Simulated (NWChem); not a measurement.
# What HF and B3LYP cost for BH3Se3

BH3Se3 (SMILES [SeH]B([SeH])[SeH]) has 7 atoms, and is taken here as neutral and with spin multiplicity 1. A run at the B3LYP/6-31G* level (126 basis functions) took 95 s in NWChem, on 1 thread of an Intel Xeon Platinum 8259CL (Cascade Lake). Every run below took under five minutes.

Neighbour distances: B–Se 1.93 to 1.94 Å, Se–H 1.47 Å. Single points with forces, computed with NWChem 7.3.0.

| Method | Basis | Energy (hartree) | HOMO–LUMO gap (eV) | Dipole (D) | Wall time | Hardware | Notes |
| --- | --- | --- | --- | --- | --- | --- | --- |
| HF | 3-21G (81 functions) | −7191.75174 | 11.92 | 1.63 | 17 s | 1 thread, Intel Xeon Platinum 8259CL (Cascade Lake) |  |
| B3LYP | 6-31G* (126 functions) | −7230.60654 | 5.72 | 1.39 | 95 s | 1 thread, Intel Xeon Platinum 8259CL (Cascade Lake) | Cartesian functions |
| PBE0 | def2-SVP (125 functions) | −7229.60204 | – | 1.37 | 28 s | 1 thread, Intel Xeon 6975P-C (Granite Rapids) |  |

No ratio to HF/3-21G is drawn for B3LYP/6-31G* or PBE0/def2-SVP, since the runs differ in hardware or settings.

The B3LYP/6-31G* run was launched with `nwchem job.nw > job.out`.

Each time is the wall time of a single run on a host shared with other jobs, which makes it rough. Results belong to these settings; their convergence is not shown here.
